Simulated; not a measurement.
# How long does CCSD(T) take for C3H10OSi3?

C3H10OSi3 (SMILES C#C[SiH2][SiH]([SiH3])OC) has 17 atoms, and is taken here as neutral and with spin multiplicity 1. A run at the CCSD(T)/def2-SVP level (160 basis functions) needed 3.2 min, on 2 threads of an AMD EPYC (Zen 3).

Neighbour distances include: Si–Si 2.34 to 2.36 Å, Si–O 1.67 Å, Si–C 1.84 Å, C–O 1.40 Å. Single points, computed with an electronic-structure code. Hardware for each run: 2 threads of an AMD EPYC (Zen 3).

| Method | Basis | Energy (hartree) | Correlation energy (hartree) | Wall time | Notes |
| --- | --- | --- | --- | --- | --- |
| MP2 | def2-TZVPP (390 functions) | −1062.24663 | −1.08010 | 89 s | 19 frozen orbitals |
| CCSD(T) | def2-SVP (160 functions) | −1061.61542 | −0.98662 | 3.2 min | 19 frozen orbitals |

No ratio is drawn from the two times, since the runs differ in settings.

Another geometry was used too. Neighbour distances include: Si–Si 2.31 to 2.32 Å, Si–O 1.64 Å, Si–C 1.85 Å, C–O 1.39 Å. Single point, run with an electronic-structure code. Settings: def2-SVP (160 functions); no search from other starts. r²SCAN-D4 took 13 s on 2 threads of an AMD EPYC (Zen 3). Result: energy −1063.36795 hartree, HOMO–LUMO gap 5.12 eV.

The CCSD(T)/def2-SVP run was launched with `dft run input.yaml --threads 2 --pin off --max-ram 5220MiB --events-out events.jsonl --progress --plain --runs-dir runs`.

Each time is the wall time of a single run on a host shared with other jobs, which makes it rough. The program was a development build of December 2026, and later builds may differ in speed. Unless noted, its times include a search for a lower state from other starts. The results hold for the settings shown, and need not be converged.
